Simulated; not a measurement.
# What r²SCAN and CCSD(T) cost for CH5AlBe

CH5AlBe (SMILES [BeH][AlH][CH3]) has 8 atoms, and is taken here as neutral and with spin multiplicity 1. A run at the CCSD(T)/def2-TZVPP level (162 basis functions) finished in 12 s, on 2 threads of an Intel Xeon Platinum 8259CL (Cascade Lake). Every run below took under a minute.

Neighbour distances include: Al–C 2.00 Å, Be–Al 2.28 Å, Al–H 1.61 Å, C–H 1.10 Å. Single points, computed with an electronic-structure code. Hardware for each run: 2 threads of an Intel Xeon Platinum 8259CL (Cascade Lake).
- r²SCAN-D4 (def2-SVP, 66 functions; no search from other starts): 0.95 s; energy −298.04006 hartree
- HF (STO-3G, 24 functions): 0.12 s; energy −293.74499 hartree

No cost ratio is given, since the runs differ in settings.

Another geometry was used too. Neighbour distances include: Al–C 1.97 Å, Be–Al 2.34 Å, Al–H 1.60 Å, C–H 1.09 to 1.10 Å. Single point, run with an electronic-structure code. Settings: def2-TZVPP (162 functions). CCSD(T) (6 frozen orbitals) took 12 s on 2 threads of an Intel Xeon Platinum 8259CL (Cascade Lake). Result: energy −297.70866 hartree, correlation energy −0.38640 hartree.

The CCSD(T)/def2-TZVPP run was launched with `dft run input.yaml --threads 2 --pin off --max-ram 4350MiB --events-out events.jsonl --progress --plain --runs-dir runs`.

Each time is the wall time of a single run on a shared host, where other jobs can slow it. The program was a development build of December 2026, and later builds may differ in speed. Unless noted, its times include a search for a lower state from other starts. Results belong to these settings; their convergence is not shown here.
